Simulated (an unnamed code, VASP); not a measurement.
# BaCaS2: results and run times by method

The system is a crystal of composition BaCaS2. A run at the G₀W₀@PBE level (4 atoms, 4×4×4 k mesh) finished in 11 min in the unnamed code, on 2 threads of an Intel Xeon at 2.5 GHz (Skylake/Cascade Lake).

Cell: 4 atoms, space group R-3m, edges of 7.462 Å, angles of 33.3°, 27.86 Å³ per atom. Single points, computed with the unnamed code. Settings: no spin polarisation.

| Method | Basis | k mesh | Gap (eV) | Pressure (GPa) | Largest force (eV/Å) | Wall time | Hardware | Notes |
| --- | --- | --- | --- | --- | --- | --- | --- | --- |
| PBE | PAW, 420 eV | 8×8×8 | 2.12 | 0.2 | 0.034 | 13 s | 2 threads, Arm Neoverse N1 | also forces, stress and bands on a path |
| r²SCAN | PAW, 500 eV | 6×6×6 | 2.49 | 0.0 | 0.000 | 7.0 s | 2 threads, Arm Neoverse V1 | also forces and stress |
| HSE06 | PAW, 420 eV | 4×4×4 | 3.06 | −0.2 | 0.063 | 44 s | 4 threads, Arm Neoverse N1 | also forces, stress and fields on a grid |
| G₀W₀@HSE06 | PAW, 420 eV | 4×4×4 | 3.92 | – | – | 26 min | 2 threads, Intel Xeon at 2.5 GHz (Skylake/Cascade Lake) | 419 empty bands; screening to 140 eV; contour deformation |
| G₀W₀@LDA | PAW, 420 eV | 4×4×4 | 3.42 | – | – | 12 min | 2 threads, Intel Xeon at 2.5 GHz (Skylake/Cascade Lake) | 419 empty bands; screening to 140 eV; contour deformation |
| G₀W₀@PBE | PAW, 420 eV | 4×4×4 | 3.48 | – | – | 11 min | 2 threads, Intel Xeon at 2.5 GHz (Skylake/Cascade Lake) | 419 empty bands; screening to 140 eV; contour deformation |

No ratio to PBE is drawn for the higher levels, since the runs differ in hardware and settings. The 3.92 eV of G₀W₀@HSE06 is a quasiparticle gap; its starting point has 3.06 eV.

The cell is the same as above. Single points, run with VASP 6.6.1. Settings: no spin polarisation.

| Method | Basis | k mesh | Gap (eV) | Pressure (GPa) | Largest force (eV/Å) | Hardware | Notes |
| --- | --- | --- | --- | --- | --- | --- | --- |
| PBE | PAW (Ba_sv, Ca_sv, S), 520 eV | 6×6×6 | 2.05 | 0.7 | 0.032 | 1 MPI rank, Intel Xeon Platinum 8559C (Emerald Rapids) | also forces and stress |
| r²SCAN | PAW (Ba_sv, Ca_sv, S), 520 eV | 6×6×6 | 2.43 | 0.5 | 0.057 | 1 MPI rank, Intel Xeon Platinum 8559C (Emerald Rapids) | also forces and stress |
| G₀W₀@PBE | PAW (Ba_sv_GW, Ca_sv_GW, S_GW), 500 eV | 4×4×4 | 3.33 | – | – | 1 MPI rank, Intel Xeon | 197 bands; screening to 80 eV; PRECFOCK = Fast |

From PBE to r²SCAN the gap goes from 2.05 to 2.43 eV. The 3.33 eV of G₀W₀@PBE is a quasiparticle gap; its starting point has 2.12 eV.

Starting cell: 4 atoms, space group R-3m, edges of 7.464 Å, angles of 33.4°, 27.99 Å³ per atom. Relaxation of cell and atoms, computed with the unnamed code. Settings: plane waves to 500 eV with PAW; a 6×6×6 k mesh; no spin polarisation. r²SCAN took 52 s on 2 threads of an Arm Neoverse N1. Result: relaxed volume 27.86 Å³/atom, gap 2.49 eV.

The G₀W₀@PBE (unnamed code) run was launched with `dft run input.yaml --threads 2 --pin off --max-ram 3686MiB --backend cpu --events-out ev --progress --plain --runs-dir out`.

Times are wall-clock times, each measured once on a shared host, where other jobs can slow it. The times of the unnamed code are those of a development build of December 2026. Gaps are read on the k mesh, which can miss the band edges. The results hold for the settings shown, and need not be converged.
